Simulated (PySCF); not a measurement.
# How long does ωB97X take for C5H7Nd?

C5H7Nd has 13 atoms, and is taken here with a charge of −1 and with spin multiplicity 1. A run at the ωB97X level (136 basis functions) finished in 23 s in PySCF, on 4 threads of an Intel Xeon at 2.5 GHz (Skylake/Cascade Lake), building on an earlier run.

Neighbour distances: Nd–C 2.99 Å, C–C 1.41 to 1.42 Å, Nd–H 2.37 Å, C–H 1.09 Å. Single points with forces, run with PySCF 2.14.0. Settings: Nd lcecp-0-SVP with ECP50, C def2-SVP, H def2-SVP (136 functions); density fitting; 4 f electrons in the core, outside the multiplicity; started from an earlier run. Each run used 4 threads of an Intel Xeon at 2.5 GHz (Skylake/Cascade Lake).

| Method | Energy (hartree) | HOMO–LUMO gap (eV) | Wall time |
| --- | --- | --- | --- |
| BLYP | −222.23810 | 2.42 | 19 s |
| ωB97X | −222.33829 | 7.82 | 23 s |

No cost ratio is given, because of a start from an earlier run. The highest filled level lies above zero in at least one run, where the extra charge is then held only by the finite basis.

The ωB97X run was launched with `OMP_NUM_THREADS=4 python run.py`.

Times are wall-clock times, each measured once on a shared host, where other jobs can slow it. The results hold for the settings shown, and need not be converged.
